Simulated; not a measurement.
What PBE and CCSD(T) cost for SnSiNH7O

SnSiNH7O (SMILES [OH][SnH2][NH][SiH3]) has 11 atoms, and is taken here as neutral and with spin multiplicity 1. A run at the CCSD(T)/def2-TZVPP level (252 basis functions) took 3.7 min, on 4 threads of an Arm Neoverse V1. Every run below took under five minutes.

Neighbour distances include: Sn–O 1.97 Å, Sn–N 2.02 Å, Si–N 1.72 Å, Sn–H 1.70 Å. Single points, run with an electronic-structure code. Settings: core potential. Hardware for each run: 4 threads of an Arm Neoverse V1.

Method     Basis                       Energy (hartree)  Correlation energy (hartree)  HOMO–LUMO gap (eV)  Dipole (D)  Wall time  Notes
PBE-D4     def2-TZVPP (252 functions)  −637.76937        –                             4.81                0.68        2.7 s      also forces
r²SCAN-D4  def2-TZVPP (252 functions)  −638.06209        –                             5.47                0.72        4.8 s      also forces
B3LYP-D4   def2-TZVPP (252 functions)  −638.19143        –                             6.53                0.80        4.8 s      also forces
PBE0-D4    def2-TZVPP (252 functions)  −637.81474        –                             7.05                –           3.1 s
ωB97X-V    def2-TZVPP (252 functions)  −637.97169        –                             11.39               –           8.5 s
B2PLYP     def2-TZVPP (252 functions)  −637.65131        –                             –                   –           6.0 s      11 frozen orbitals
MP2        def2-QZVPP (476 functions)  −636.97097        −1.17651                      –                   –           21 s       11 frozen orbitals
CCSD(T)    def2-TZVPP (252 functions)  −636.75608        −0.98033                      –                   –           3.7 min    11 frozen orbitals

At the same numerical settings on the same kind of machine, r²SCAN-D4/def2-TZVPP took about 1.8 times as long as PBE-D4/def2-TZVPP, and B3LYP-D4/def2-TZVPP about 1.8 times. No ratio to PBE-D4/def2-TZVPP is drawn for the other higher levels, since the runs differ in settings.

The CCSD(T)/def2-TZVPP run was launched with:
    dft run in.yaml --threads 4 --pin off --events-out ev --progress --plain --max-ram 10444MiB

Each time is the wall time of a single run on a host shared with other jobs, which makes it rough. The times of the program are those of a development build of December 2026. Unless noted, its times include a search for a lower state from other starts. The results hold for the settings shown, and need not be converged.
